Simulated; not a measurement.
# Timings for Ge63: PBEsol and HSE06

The system is a supercell of composition Ge63 with a charge of +2 per cell. A run at the HSE06 level (63 atoms, 1×1×1 shifted k mesh) took 1.7 min, on one NVIDIA H100 GPU and 4 threads of an AMD EPYC 7R13 (Zen 3). Every run below took under five minutes.

Cell: 63 atoms, edges of 11.351 Å, angles of 90°, 23.22 Å³ per atom. Single point with forces, populations, fields on a grid and analysis of states, run with an electronic-structure code. Settings: plane waves to 420 eV with PAW; a 1×1×1 shifted k mesh; no spin polarisation; symmetry off. HSE06 took 1.7 min on one NVIDIA H100 GPU and 4 threads of an AMD EPYC 7R13 (Zen 3). Result: largest force 0.176 eV/Å.

At one k point in this cell, the results of HSE06 may be off.

Starting cell: 63 atoms, edges of 11.351 Å, angles of 90°, 23.22 Å³ per atom. Its atoms' positions may differ from those above. Relaxation of the atoms, run with an electronic-structure code. Further output: populations. Settings: plane waves to 420 eV with PAW; a 1×1×1 shifted k mesh; no spin polarisation; symmetry off. PBEsol took 29 s on one NVIDIA H100 GPU and 4 threads of an AMD EPYC 7R13 (Zen 3). Result: gap 0.07 eV.

The HSE06 run was launched with `dft run in.yaml --threads 4 --pin off --max-ram 42750MiB --runs-dir r --events-out ev --progress --plain --backend cuda --devices 0, --max-vram 37GiB`.

Times are wall-clock times, each measured once on a host shared with other jobs, which makes it rough. Other jobs may have used the GPU too. The program was a development build of December 2026, and later builds may differ in speed. Gaps lie between the cell's highest filled and lowest empty level on the k mesh. The results hold for the settings shown, and need not be converged.
